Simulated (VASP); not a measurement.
# How long does r²SCAN take for MgPrH?

The system is a crystal of composition MgPrH. A run at the r²SCAN level (3 atoms, 12×12×10 k mesh) needed 9.2 min in VASP, with 1 MPI rank on an Intel Xeon Platinum 8259CL (Cascade Lake). Every run below took under ten minutes.

Starting cell: 3 atoms, space group P4/mmm, edges of 3.596, 3.596 and 4.488 Å, angles of 90°, 19.35 Å³ per atom. Relaxation of cell and atoms, computed with VASP 6.6.1. Settings: plane waves to 600 eV with PAW (H, Mg, Pr_3); a 12×12×10 k mesh; no spin polarisation. PBE took 4.0 min with 1 MPI rank on an Intel Xeon 6975P-C (Granite Rapids). Result: relaxed volume 19.49 Å³/atom, no gap.

The cell is the same as at the start above. Single point with forces and stress, computed with VASP 6.6.1. Settings: plane waves to 660 eV with PAW (H, Mg, Pr_3); a 12×12×10 k mesh; no spin polarisation. r²SCAN took 9.2 min with 1 MPI rank on an Intel Xeon Platinum 8259CL (Cascade Lake). Result: no gap, pressure 0.0 GPa.

The time of r²SCAN includes a first step with PBE, which took 2.4 min.

Each step of the r²SCAN run was launched with `mpirun -np 1 vasp_std > vasp.out`.

Times are wall-clock times, each measured once on a host shared with other jobs, which makes it rough. The results hold for the settings shown, and need not be converged.
